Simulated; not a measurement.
How long does RPA@PBE take for Cd3?

Cd3 has 3 atoms, and is taken here as neutral and with spin multiplicity 3, which need not be its ground state. A run at the RPA@PBE/def2-TZVP level (120 basis functions) finished in 11 s, on 4 threads of an Arm Neoverse V1, building on an earlier run. Every run below took under five minutes.

Neighbour distances: Cd–Cd 2.77 Å. Single points, run with an electronic-structure code. Settings: unrestricted; no search from other starts. Each run used 4 threads of an Arm Neoverse V1.

Method     Basis                      Energy (hartree)  Correlation energy (hartree)  Wall time  Notes
LDA        def2-TZVP (120 functions)  −502.40677        –                             3.4 s      core potential; started from an earlier run
PBE        def2-TZVP (120 functions)  −503.29392        –                             7.5 s      core potential; started from an earlier run
r²SCAN     def2-TZVP (120 functions)  −503.44598        –                             33 s       core potential; started from an earlier run
HF         STO-3G (81 functions)      −16234.66685      –                             1.5 s
B3LYP      def2-TZVP (120 functions)  −503.45333        –                             9.5 s      core potential; started from an earlier run
CAM-B3LYP  def2-TZVP (120 functions)  −503.16958        –                             20 s       core potential; started from an earlier run
r²SCAN0    def2-TZVP (120 functions)  −503.33139        –                             67 s       core potential; started from an earlier run
PBE-QIDH   def2-TZVP (120 functions)  −502.87679        –                             26 s       no frozen orbitals; core potential; started from an earlier run
RPA@PBE    def2-TZVP (120 functions)  −502.45388        −1.93747                      11 s       no frozen orbitals; core potential; started from an earlier run

No ratio to PBE/def2-TZVP is drawn for the higher levels, because of a start from an earlier run.

The RPA@PBE/def2-TZVP run was launched with:
    dft run in.yaml --threads 4 --pin off --events-out ev --progress --plain --max-ram 3916MiB

Times are wall-clock times, each measured once on a shared host, where other jobs can slow it. The times of the program are those of a development build of December 2026. Results belong to these settings; their convergence is not shown here.
